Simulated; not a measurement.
# The cost of calculations on BGeHCl

BGeHCl has 4 atoms, and is taken here with a charge of +1 and with spin multiplicity 3, which need not be its ground state. A run at the CCSDT(Q)/cc-pVDZ level (64 basis functions) finished in 3.4 min, on 1 thread of an Intel Xeon at 2.5 GHz. Every run below took under five minutes.

Neighbour distances: Ge–Cl 2.15 Å, B–Ge 1.91 Å, Ge–H 1.53 Å. Single points, run with an electronic-structure code. Settings: cc-pVDZ (64 functions); unrestricted. Each run used 1 thread of an Intel Xeon at 2.5 GHz.

| Method | Energy (hartree) | Correlation energy (hartree) | Wall time | Notes |
| --- | --- | --- | --- | --- |
| PBE | −2561.63890 | – | 13 s |  |
| r²SCAN | −2562.12871 | – | 20 s |  |
| HF | −2559.72269 | – | 15 s |  |
| B3LYP | −2562.24270 | – | 8.5 s |  |
| HSE06 | −2561.72566 | – | 9.0 s |  |
| PBE0 | −2561.73406 | – | 9.5 s |  |
| B2PLYP | −2561.58829 | – | 15 s | 20 frozen orbitals |
| RPA@PBE | −2560.12975 | −0.45110 | 21 s | 20 frozen orbitals |
| CCSD(T) | −2560.00155 | −0.27886 | 48 s | 20 frozen orbitals |
| CCSDT(Q) | −2560.00396 | −0.28126 | 3.4 min | 20 frozen orbitals |

No ratio to PBE is drawn for the higher levels, because of searches for a lower state. CCSDT(Q) lies 2.41 millihartree below CCSD(T). A busy host probably lengthened the run of HF.

The CCSDT(Q) run was launched with `dft run in.yaml --threads 1 --pin off --events-out ev --progress --plain --max-ram 2393MiB`.

Times are wall-clock times, each measured once on a host shared with other jobs, which makes it rough. The times of the program are those of a development build of December 2026. Unless noted, its times include a search for a lower state from other starts. The results hold for the settings shown, and need not be converged.
